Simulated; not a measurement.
# What r²SCAN and CCSD(T) cost for CH3AlBrGa

CH3AlBrGa (SMILES [Ga][CH2][AlH][Br]) has 7 atoms, and is taken here as neutral and with spin multiplicity 1. A run at the CCSD(T)/def2-SVP level (111 basis functions) took 11 s, on 2 threads of an Intel Xeon at 2.7 GHz.

Neighbour distances include: Al–Br 2.29 Å, Ga–C 2.07 Å, Al–C 1.92 Å, Al–H 1.58 Å. Single points, run with an electronic-structure code. Hardware for each run: 2 threads of an Intel Xeon at 2.7 GHz.

| Method | Basis | Energy (hartree) | Correlation energy (hartree) | HOMO–LUMO gap (eV) | Dipole (D) | Wall time | Notes |
| --- | --- | --- | --- | --- | --- | --- | --- |
| PBE0 | def2-TZVPD (218 functions) | −4780.71712 | – | 4.33 | 2.51 | 9.6 s | also forces |
| MP2 | def2-TZVPP (211 functions) | −4778.01217 | −0.72384 | – | – | 6.6 s | 24 frozen orbitals |
| CCSD(T) | def2-SVP (111 functions) | −4777.25928 | −0.66333 | – | – | 11 s | 24 frozen orbitals |

No ratio to PBE0/def2-TZVPD is drawn for MP2/def2-TZVPP or CCSD(T)/def2-SVP, since the runs differ in settings.

Another geometry was used too. Neighbour distances include: Al–Br 2.27 Å, Ga–C 2.18 Å, Al–C 1.96 Å, Al–H 1.55 Å. Single point, run with an electronic-structure code. Settings: def2-SVP (111 functions); no search from other starts. r²SCAN-D4 took 1.8 s on 2 threads of an Intel Xeon at 2.7 GHz. Result: energy −4780.66756 hartree.

The CCSD(T)/def2-SVP run was launched with `dft run input.yaml --threads 2 --pin off --max-ram 4350MiB --events-out events.jsonl --progress --plain --runs-dir runs`.

Times are wall-clock times, each measured once on a shared host, where other jobs can slow it. The program was a development build of December 2026, and later builds may differ in speed. Unless noted, its times include a search for a lower state from other starts. The results hold for the settings shown, and need not be converged.
